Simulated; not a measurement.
# CAgGaO2: results and run times by method

CAgGaO2 has 5 atoms, and is taken here as neutral and with spin multiplicity 3, which need not be its ground state. A run at the PBE0/def2-TZVPD level (211 basis functions) finished in 33 s, on 2 threads of an Arm Neoverse V1. Every run below took under a minute.

Neighbour distances: Ag–C 2.11 Å, Ga–O 2.21 Å, C–O 1.28 Å. Single point, run with an electronic-structure code. Settings: def2-TZVPD (211 functions); unrestricted; core potential. PBE0 took 33 s on 2 threads of an Arm Neoverse V1. Result: energy −2259.98175 hartree.

Another geometry was used too. Neighbour distances: Ag–C 2.08 Å, Ga–O 2.15 Å, C–O 1.27 Å. Single point, run with an electronic-structure code. Settings: def2-SVP (105 functions); unrestricted; no search from other starts; core potential. r²SCAN-D4 took 4.8 s on 2 threads of an Arm Neoverse V1. Result: energy −2259.89073 hartree.

The PBE0/def2-TZVPD run was launched with `dft run input.yaml --threads 2 --pin off --max-ram 4350MiB --events-out events.jsonl --progress --plain --runs-dir runs`.

Times are wall-clock times, each measured once on a shared host, where other jobs can slow it. The program was a development build of December 2026, and later builds may differ in speed. Unless noted, its times include a search for a lower state from other starts. The results hold for the settings shown, and need not be converged.
